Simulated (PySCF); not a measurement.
# The cost of calculations on C8H4N2

C8H4N2 (SMILES N#CC1=CC2C(C#N)=CC12) has 14 atoms, and is taken here as neutral and with spin multiplicity 1. An NMR calculation at the PBE0/pcSseg-1 level (190 basis functions) needed 28 s in PySCF, on 1 thread of an Arm Neoverse V2. Every run below took under a minute.

Neighbour distances: C–N 1.15 Å, C–C 1.34 to 1.56 Å, C–H 1.07 to 1.08 Å. NMR calculations, computed with PySCF 2.14.0 (with in-house routines). Settings: pcSseg-1 (190 functions); density fitting. Hardware for each run: 1 thread of an Arm Neoverse V2.
- LDA: 27 s; mean C shielding 60.8 ppm, mean H shielding 25.38 ppm, HOMO–LUMO gap 3.65 eV
- PBE0 (also field gradients): 28 s; mean C shielding 67.9 ppm, mean H shielding 25.86 ppm, HOMO–LUMO gap 5.61 eV

No cost ratio is given, since the runs differ in settings.

Times are wall-clock times, each measured once on a shared host, where other jobs can slow it. Results belong to these settings; their convergence is not shown here.
